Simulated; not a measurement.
# The cost of calculations on KAcSe2

The system is a crystal of composition KAcSe2. A run at the r²SCAN level (4 atoms, 6×6×6 k mesh) needed 24 s, on 2 threads of an Intel Xeon Platinum 8375C (Ice Lake). Every run below took under a minute.

Cell: 4 atoms, space group R-3m, edges of 8.160 Å, angles of 32.6°, 35.14 Å³ per atom. Single points with forces, stress and populations, run with an electronic-structure code. Settings: plane waves to 600 eV with PAW; a 6×6×6 k mesh; no spin polarisation. Each one ran with 2 threads of an Intel Xeon Platinum 8375C (Ice Lake).
- LDA: 11 s; gap 2.37 eV, pressure −2.9 GPa, largest force 0.189 eV/Å
- PBEsol: 14 s; gap 2.42 eV, pressure −1.7 GPa, largest force 0.150 eV/Å
- r²SCAN (also fields on a grid): 24 s; gap 2.93 eV, pressure −0.3 GPa, largest force 0.033 eV/Å

No ratio to LDA is drawn for r²SCAN, since the runs differ in settings. From LDA to r²SCAN the gap goes from 2.37 to 2.93 eV.

The r²SCAN run was launched with `dft run input.yaml --threads 2 --pin off --max-ram 3072MiB --backend cpu --events-out ev --progress --plain --runs-dir out`.

Each time is the wall time of a single run on a host shared with other jobs, which makes it rough. The program was a development build of December 2026, and later builds may differ in speed. Gaps are read on the k mesh, which can miss the band edges. Results belong to these settings; their convergence is not shown here.
